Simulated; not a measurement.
# The cost of calculations on CH6BClSi2

CH6BClSi2 has 11 atoms, and is taken here as neutral and with spin multiplicity 1. A run at the CCSD(T)/def2-TZVPP level (272 basis functions) finished in 3.3 min, on 4 threads of an Arm Neoverse V1.

Neighbour distances include: Si–Si 2.37 Å, C–Cl 1.76 Å, Si–C 1.98 Å, B–Si 1.97 to 2.29 Å. Single points, computed with an electronic-structure code. Hardware for each run: 4 threads of an Arm Neoverse V1.

| Method | Basis | Energy (hartree) | Correlation energy (hartree) | HOMO–LUMO gap (eV) | Dipole (D) | Wall time | Notes |
| --- | --- | --- | --- | --- | --- | --- | --- |
| PBE-D4 | def2-TZVPP (272 functions) | −1105.18535 | – | 3.39 | 1.88 | 3.6 s | also forces |
| r²SCAN-D4 | def2-TZVPP (272 functions) | −1105.63828 | – | 3.81 | 2.01 | 7.5 s | also forces |
| PBE0-D4 | def2-TZVPP (272 functions) | −1105.29081 | – | 5.28 | – | 5.5 s |  |
| ωB97M-V | def2-TZVPP (272 functions) | −1105.65151 | – | 9.16 | 2.07 | 19 s | also forces |
| ωB97X-V | def2-TZVPP (272 functions) | −1105.58348 | – | 9.54 | – | 13 s |  |
| B2PLYP | def2-TZVPP (272 functions) | −1105.31565 | – | – | – | 10 s | 17 frozen orbitals |
| MP2 | def2-QZVPP (504 functions) | −1104.20022 | −0.76066 | – | – | 44 s | 17 frozen orbitals |
| CCSD(T) | def2-TZVPP (272 functions) | −1104.21354 | −0.80705 | – | – | 3.3 min | 17 frozen orbitals |

On like hardware and at like settings, r²SCAN-D4/def2-TZVPP took about 2.1 times as long as PBE-D4/def2-TZVPP, and ωB97M-V/def2-TZVPP about 5.3 times. No ratio to PBE-D4/def2-TZVPP is drawn for the other higher levels, since the runs differ in settings.

The CCSD(T)/def2-TZVPP run was launched with `dft run in.yaml --threads 4 --pin off --events-out ev --progress --plain --max-ram 10444MiB`.

Each time is the wall time of a single run on a host shared with other jobs, which makes it rough. The times of the program are those of a development build of December 2026. Unless noted, its times include a search for a lower state from other starts. The results hold for the settings shown, and need not be converged.
